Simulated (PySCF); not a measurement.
# C5H7F: results and run times by method

C5H7F (SMILES C=CC(F)C=C) has 13 atoms, and is taken here as neutral and with spin multiplicity 1. An NMR calculation at the B3LYP/pcSseg-1 level (137 basis functions) finished in 18 s in PySCF, on 1 thread of an Arm Neoverse N1. Every run below took under a minute.

Neighbour distances: C–F 1.37 Å, C–C 1.33 to 1.50 Å, C–H 1.09 to 1.11 Å. NMR calculations, computed with PySCF 2.14.0 (with in-house routines). Settings: pcSseg-1 (137 functions); density fitting. Each one ran with 1 thread of an Arm Neoverse N1.

| Method | Mean C shielding (ppm) | Mean H shielding (ppm) | HOMO–LUMO gap (eV) | Wall time |
| --- | --- | --- | --- | --- |
| BLYP | 52.2 | 25.76 | 5.28 | 25 s |
| PBE | 57.2 | 25.50 | 5.31 | 25 s |
| B3LYP | 55.2 | 25.76 | 7.00 | 18 s |
| CAM-B3LYP | 56.3 | 25.66 | 9.98 | 25 s |
| PBE0 | 60.7 | 25.55 | 7.47 | 19 s |

On like hardware and at like settings, PBE0 took about 0.75 times as long as PBE. A ratio under one can come from fewer iterations or a quieter host.

Times are wall-clock times, each measured once on a shared host, where other jobs can slow it. Results belong to these settings; their convergence is not shown here.
